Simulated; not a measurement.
# How long does r²SCAN take for B2H3SeF?

B2H3SeF (SMILES B=[Se].BF) has 7 atoms, and is taken here as neutral and with spin multiplicity 1. A run at the r²SCAN-D4/def2-SVP level (89 basis functions) took 1.5 s, on 2 threads of an Arm Neoverse V1. Every run below took under ten seconds.

Neighbour distances: B–Se 1.70 Å, B–F 1.31 Å, B–H 1.15 to 1.17 Å. No bond of normal length joins BH2F and BHSe, which come within 2.96 Å. Single points, computed with an electronic-structure code. Each run used 2 threads of an Arm Neoverse V1.
- r²SCAN-D4 (def2-SVP, 89 functions; no search from other starts): 1.5 s; energy −2552.42761 hartree
- HF (STO-3G, 36 functions): 0.16 s; energy −2522.10407 hartree

No ratio is drawn from the two times, since the runs differ in settings.

The r²SCAN-D4/def2-SVP run was launched with `dft run input.yaml --threads 2 --pin off --max-ram 4350MiB --events-out events.jsonl --progress --plain --runs-dir runs`.

Times are wall-clock times, each measured once on a host shared with other jobs, which makes it rough. The times of the program are those of a development build of December 2026. Unless noted, its times include a search for a lower state from other starts. Results belong to these settings; their convergence is not shown here.
